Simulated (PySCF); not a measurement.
# The cost of calculations on HoH6O3

HoH6O3 has 10 atoms, and is taken here with a charge of +3 and with spin multiplicity 1. A run at the TPSSh level (105 basis functions) took 9.6 s in PySCF, on 2 threads of an Arm Neoverse V2, building on an earlier run. Every run below took under ten seconds.

Neighbour distances: Ho–O 2.23 Å, O–H 0.99 Å. Single points with forces, computed with PySCF 2.14.0. Settings: Ho lcecp-1-SVP with ECP56, O def2-SVP, H def2-SVP (105 functions); density fitting; 10 f electrons in the core, outside the multiplicity; started from an earlier run. Each one ran with 2 threads of an Arm Neoverse V2.

| Method | Energy (hartree) | HOMO–LUMO gap (eV) | Wall time |
| --- | --- | --- | --- |
| PBE | −265.45034 | 5.52 | 5.8 s |
| TPSSh | −265.68233 | 6.96 | 9.6 s |

No cost ratio is given, because of a start from an earlier run.

The TPSSh run was launched with `OMP_NUM_THREADS=2 python run.py`.

Each time is the wall time of a single run on a shared host, where other jobs can slow it. Results belong to these settings; their convergence is not shown here.
